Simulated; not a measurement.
# What PBE and HSE06 cost for MgH2

The system is a crystal of composition MgH2. A run at the HSE06 level (3 atoms, 6×6×6 k mesh) finished in 3.4 min, on 1 thread of an Arm Neoverse V1. Every run below took under five minutes.

Cell: 3 atoms, space group R-3m, edges of 5.183 Å, angles of 33.9°, 12.86 Å³ per atom. Single points, computed with an electronic-structure code. Settings: plane waves to 420 eV with PAW; no spin polarisation. Each run used 1 thread of an Arm Neoverse V1.

| Method | k mesh | Gap (eV) | Pressure (GPa) | Largest force (eV/Å) | Wall time | Notes |
| --- | --- | --- | --- | --- | --- | --- |
| PBE | 12×12×12 | 4.23 | – | – | 4.5 s | started from an earlier run; also analysis of states |
| PBEsol | 12×12×12 | 4.02 | −0.6 | 0.007 | 34 s | also forces, stress, bands on a path, DOS, Bader charges and populations |
| HSE06 | 6×6×6 | 5.38 | −0.7 | 0.037 | 3.4 min | also forces, stress, bands on a path, DOS and populations |

No ratio to PBE is drawn for HSE06, since the runs differ in settings.

Starting cell: 3 atoms, space group R-3m, edges of 4.505 Å, angles of 39.1°, 10.89 Å³ per atom. Relaxation of cell and atoms, run with an electronic-structure code. Further output: fields on a grid. Settings: plane waves to 500 eV with PAW; a 10×10×10 k mesh; no spin polarisation. r²SCAN+rVV10 took 19 s on 2 threads of an AMD EPYC 7R13 (Zen 3). Result: relaxed volume 10.97 Å³/atom, gap 3.91 eV.

The HSE06 run was launched with `dft run input.yaml --threads 1 --pin off --max-ram 2560MiB --backend cpu --events-out ev --progress --plain --runs-dir out`.

Times are wall-clock times, each measured once on a shared host, where other jobs can slow it. The program was a development build of December 2026, and later builds may differ in speed. Gaps are read on the k mesh, which can miss the band edges. The results hold for the settings shown, and need not be converged.
